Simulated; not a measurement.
# What PBE and PBE0 cost for GeSe5

GeSe5 has 6 atoms, and is taken here with a charge of +1 and with spin multiplicity 2. A run at the PBE0-D4/def2-SVP level (192 basis functions) took 22 s, on 4 threads of an Arm Neoverse V2. Every run below took under a minute.

Neighbour distances: Se–Se 2.33 to 2.40 Å, Ge–Se 2.18 to 2.39 Å. Single points, computed with an electronic-structure code. Settings: def2-SVP (192 functions); unrestricted; no search from other starts. Each run used 4 threads of an Arm Neoverse V2.
- PBE-D4 (started from an earlier run): 7.0 s; energy −14080.82039 hartree
- r²SCAN-D4 (started from an earlier run): 22 s; energy −14082.86792 hartree
- PBE0-D4: 22 s; energy −14081.21850 hartree

No ratio to PBE-D4 is drawn for r²SCAN-D4 or PBE0-D4, because of different settings or a start from an earlier run.

The PBE0-D4 run was launched with `dft run in.yaml --threads 4 --pin off --events-out ev --progress --plain --max-ram 4787MiB`.

Times are wall-clock times, each measured once on a host shared with other jobs, which makes it rough. The times of the program are those of a development build of December 2026. Results belong to these settings; their convergence is not shown here.
